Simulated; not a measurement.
# The cost of calculations on CH7AlGeO

CH7AlGeO (SMILES C[O][AlH][GeH3]) has 11 atoms, and is taken here as neutral and with spin multiplicity 1. A run at the CCSD(T)/def2-TZVPP level (250 basis functions) finished in 3.1 min, on 4 threads of an Arm Neoverse V1.

Neighbour distances include: Al–Ge 2.48 Å, Al–O 1.69 Å, C–O 1.40 Å, Ge–H 1.54 Å. Single points, run with an electronic-structure code. Each run used 4 threads of an Arm Neoverse V1.

| Method | Basis | Energy (hartree) | Correlation energy (hartree) | HOMO–LUMO gap (eV) | Dipole (D) | Wall time | Notes |
| --- | --- | --- | --- | --- | --- | --- | --- |
| PBE-D4 | def2-TZVPP (250 functions) | −2436.46701 | – | 4.16 | 0.81 | 2.7 s | also forces |
| r²SCAN-D4 | def2-TZVPP (250 functions) | −2436.96157 | – | 4.68 | 0.81 | 5.5 s | also forces |
| B3LYP-D4 | def2-TZVPP (250 functions) | −2437.15245 | – | 5.69 | 0.79 | 5.5 s | also forces |
| PBE0-D4 | def2-TZVPP (250 functions) | −2436.55470 | – | 6.07 | – | 3.6 s |  |
| ωB97X-V | def2-TZVPP (250 functions) | −2436.79357 | – | 10.21 | – | 9.0 s |  |
| B2PLYP | def2-TZVPP (250 functions) | −2436.48417 | – | – | – | 6.0 s | 16 frozen orbitals |
| MP2 | def2-QZVPP (483 functions) | −2435.29524 | −1.05683 | – | – | 25 s | 16 frozen orbitals |
| CCSD(T) | def2-TZVPP (250 functions) | −2435.00769 | −0.82449 | – | – | 3.1 min | 16 frozen orbitals |

With matching settings and hardware, r²SCAN-D4/def2-TZVPP took about 2.1 times as long as PBE-D4/def2-TZVPP, and B3LYP-D4/def2-TZVPP about 2.1 times. No ratio to PBE-D4/def2-TZVPP is drawn for the other higher levels, since the runs differ in settings.

The CCSD(T)/def2-TZVPP run was launched with `dft run in.yaml --threads 4 --pin off --events-out ev --progress --plain --max-ram 10444MiB`.

Times are wall-clock times, each measured once on a host shared with other jobs, which makes it rough. The times of the program are those of a development build of December 2026. Unless noted, its times include a search for a lower state from other starts. Results belong to these settings; their convergence is not shown here.
